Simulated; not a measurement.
# Timings for C2H9ClSi2: PBE, CCSD(T) and more

C2H9ClSi2 (SMILES CC[SiH]([SiH3])Cl) has 14 atoms, and is taken here as neutral and with spin multiplicity 1. A run at the CCSD(T)/def2-TZVPP level (314 basis functions) took 8.5 s, on one NVIDIA H100 GPU and 2 threads of an AMD EPYC 7R13 (Zen 3). Every run below took under ten seconds.

Neighbour distances include: Si–Cl 2.07 Å, Si–Si 2.34 Å, Si–C 1.87 Å, C–C 1.53 Å. Single points, computed with an electronic-structure code. Hardware for each run: one NVIDIA H100 GPU and 2 threads of an AMD EPYC 7R13 (Zen 3).

| Method | Basis | Energy (hartree) | Correlation energy (hartree) | HOMO–LUMO gap (eV) | Dipole (D) | Wall time | Notes |
| --- | --- | --- | --- | --- | --- | --- | --- |
| PBE-D4 | def2-TZVPP (314 functions) | −1120.32957 | – | 5.66 | 1.77 | 3.8 s | also forces |
| r²SCAN-D4 | def2-TZVPP (314 functions) | −1120.79842 | – | 6.21 | 1.83 | 4.4 s | also forces |
| PBE0-D4 | def2-TZVPP (314 functions) | −1120.44468 | – | 7.69 | – | 4.2 s |  |
| ωB97M-V | def2-TZVPP (314 functions) | −1120.80399 | – | 11.55 | 1.80 | 9.0 s | also forces |
| ωB97X-V | def2-TZVPP (314 functions) | −1120.75243 | – | 12.05 | – | 7.5 s |  |
| B2PLYP | def2-TZVPP (314 functions) | −1120.47498 | – | – | – | 4.4 s | 17 frozen orbitals |
| MP2 | def2-QZVPP (594 functions) | −1119.35289 | −0.85533 | – | – | 6.0 s | 17 frozen orbitals |
| CCSD(T) | def2-TZVPP (314 functions) | −1119.36848 | −0.90534 | – | – | 8.5 s | 17 frozen orbitals |

No ratio to PBE-D4/def2-TZVPP is drawn for the higher levels, because of different settings or a GPU on a shared host.

The CCSD(T)/def2-TZVPP run was launched with `dft run in.yaml --threads 2 --pin off --events-out ev --progress --plain --max-ram 22528MiB --backend cuda --devices 0, --max-vram 18GiB`.

Each time is the wall time of a single run on a shared host, where other jobs can slow it. Other jobs may have used the GPU too. The times of the program are those of a development build of December 2026. Unless noted, its times include a search for a lower state from other starts. Results belong to these settings; their convergence is not shown here.
